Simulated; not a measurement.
# Timings for C4H9ClMg: HF and r²SCAN

C4H9ClMg has 15 atoms, and is taken here as neutral and with spin multiplicity 1. A run at the r²SCAN-D4/def2-SVP level (137 basis functions) took 3.6 s, on 2 threads of an Arm Neoverse V1. Every run below took under ten seconds.

Neighbour distances include: Mg–Cl 2.17 Å, Mg–C 2.54 to 2.57 Å, C–C 1.33 to 1.49 Å, Mg–H 1.57 Å. Single points, run with an electronic-structure code. Each one ran with 2 threads of an Arm Neoverse V1.

| Method | Basis | Energy (hartree) | Wall time | Notes |
| --- | --- | --- | --- | --- |
| r²SCAN-D4 | def2-SVP (137 functions) | −817.68055 | 3.6 s | no search from other starts |
| HF | STO-3G (47 functions) | −806.62513 | 0.26 s |  |

No cost ratio is given, since the runs differ in settings.

The r²SCAN-D4/def2-SVP run was launched with `dft run input.yaml --threads 2 --pin off --max-ram 4350MiB --events-out events.jsonl --progress --plain --runs-dir runs`.

Times are wall-clock times, each measured once on a shared host, where other jobs can slow it. The program was a development build of December 2026, and later builds may differ in speed. Unless noted, its times include a search for a lower state from other starts. The results hold for the settings shown, and need not be converged.
